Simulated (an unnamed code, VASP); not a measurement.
# What PBE and HSE06 cost for YAs

The system is a slab of composition YAs. A run at the HSE06 level (2 atoms, 6×6×1 k mesh) needed 32 s in the unnamed code, on one NVIDIA H100 GPU and 2 threads of an AMD EPYC 7R13 (Zen 3).

Cell: 2 atoms, edges of 4.685, 4.685 and 24.600 Å, angles of 90°, 90° and 120°. Single points with forces, stress and bands on a path, run with the unnamed code. Settings: a 6×6×1 k mesh; no spin polarisation.

| Method | Basis | Gap (eV) | Wall time | Hardware | Notes |
| --- | --- | --- | --- | --- | --- |
| PBE | PAW, 420 eV | 1.66 | 5.0 s | 2 threads, Arm Neoverse V1 |  |
| r²SCAN | PAW, 500 eV | 2.10 | 9.2 s | 2 threads, AMD EPYC 7R13 (Zen 3) | also fields on a grid |
| HF | PAW, 420 eV | 7.02 | 49 s | 1 × NVIDIA H100 + 2 threads, AMD EPYC 7R13 (Zen 3) |  |
| HSE06 | PAW, 420 eV | 2.51 | 32 s | 1 × NVIDIA H100 + 2 threads, AMD EPYC 7R13 (Zen 3) | also fields on a grid |
| PBE0 | PAW, 420 eV | 3.21 | 32 s | 1 × NVIDIA H100 + 2 threads, AMD EPYC 7R13 (Zen 3) |  |

No ratio to PBE is drawn for r²SCAN, HSE06 or PBE0, since the runs differ in hardware or settings. From PBE to HSE06 the gap goes from 1.66 to 2.51 eV.

Another structure of this composition, at the start: 2 atoms, edges of 4.699, 4.699 and 24.600 Å, angles of 90°, 90° and 120°. Relaxations of the atoms and part of the cell, run with the unnamed code. Settings: a 6×6×1 k mesh; no spin polarisation. Each run used one NVIDIA H100 GPU and 2 threads of an AMD EPYC 7R13 (Zen 3).

| Method | Basis | Gap (eV) | Wall time | Notes |
| --- | --- | --- | --- | --- |
| PBEsol | PAW, 420 eV | 1.70 | 15 s |  |
| r²SCAN | PAW, 500 eV | 2.10 | 11 s | also fields on a grid |

No cost ratio is given, since the runs differ in settings.

Cell: 2 atoms, edges of 4.685, 4.685 and 24.600 Å, angles of 90°, 90° and 120°. Single points with forces and stress, computed with VASP 6.6.1. Settings: a 6×6×1 k mesh; no spin polarisation.

| Method | Basis | Gap (eV) | Notes |
| --- | --- | --- | --- |
| PBE | PAW (As, Y_sv), 400 eV | 1.66 | also fields on a grid |
| r²SCAN | PAW (As, Y_sv), 440 eV | 2.11 |  |
| HF | PAW (As, Y_sv), 400 eV | 7.01 | also fields on a grid |
| PBE0 | PAW (As, Y_sv), 400 eV | 3.21 |  |

The gap is 1.55 eV wider with PBE0 than with PBE.

Each step of the PBE0 (VASP) run was launched with `mpirun -np 1 vasp_std > vasp.out`.

Each time is the wall time of a single run on a host shared with other jobs, which makes it rough. Other jobs may have used the GPU too. The times of the unnamed code are those of a development build of December 2026. Gaps lie between the cell's highest filled and lowest empty level on the k mesh. Results belong to these settings; their convergence is not shown here.
